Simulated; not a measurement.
# How long does CCSD(T) take for Na2F2?

Na2F2 has 4 atoms, and is taken here as neutral and with spin multiplicity 5, which need not be its ground state. A run at the CCSD(T)/def2-TZVPP level (126 basis functions) finished in 13 s, on 4 threads of an Arm Neoverse V2, building on an earlier run. Every run below took under a minute.

No bond of normal length joins Na, Na, F and F, which come within 3.90 Å. Single points, computed with an electronic-structure code. Settings: unrestricted. Each one ran with 4 threads of an Arm Neoverse V2.

| Method | Basis | Energy (hartree) | Correlation energy (hartree) | Wall time | Notes |
| --- | --- | --- | --- | --- | --- |
| LDA | def2-TZVP (126 functions) | −521.07004 | – | 1.5 s | no search from other starts; started from an earlier run |
| PBE-D4 | def2-TZVP (126 functions) | −523.66807 | – | 3.7 s | no search from other starts; started from an earlier run |
| r²SCAN-D4 | def2-TZVP (126 functions) | −523.94847 | – | 10 s | no search from other starts; started from an earlier run |
| HF | STO-3G (28 functions) | −515.31015 | – | 0.20 s | no search from other starts |
| PBE0-D4 | def2-TZVP (126 functions) | −523.70985 | – | 6.5 s | started from an earlier run |
| r²SCAN0-D4 | def2-TZVP (126 functions) | −523.92169 | – | 12 s | no search from other starts; started from an earlier run |
| ωB97X-V | def2-TZVP (126 functions) | −523.94212 | – | 19 s | no search from other starts; started from an earlier run |
| PBE-QIDH | def2-TZVP (126 functions) | −523.60740 | – | 8.0 s | 4 frozen orbitals; no search from other starts; started from an earlier run |
| MP2 | def2-TZVP (126 functions) | −523.24806 | −0.72615 | 1.1 s | 4 frozen orbitals; no search from other starts; started from an earlier run |
| RPA@PBE | def2-TZVP (126 functions) | −523.67999 | −1.18218 | 6.5 s | 4 frozen orbitals; no search from other starts; started from an earlier run |
| CCSD(T) | def2-TZVPP (126 functions) | −523.29493 | −0.77302 | 13 s | 4 frozen orbitals; no search from other starts; started from an earlier run |

No ratio to PBE-D4/def2-TZVP is drawn for the higher levels, because of different settings or a start from an earlier run.

The CCSD(T)/def2-TZVPP run was launched with `dft run in.yaml --threads 4 --pin off --events-out ev --progress --plain --max-ram 3916MiB`.

Times are wall-clock times, each measured once on a host shared with other jobs, which makes it rough. The program was a development build of December 2026, and later builds may differ in speed. Unless noted, its times include a search for a lower state from other starts. Results belong to these settings; their convergence is not shown here.
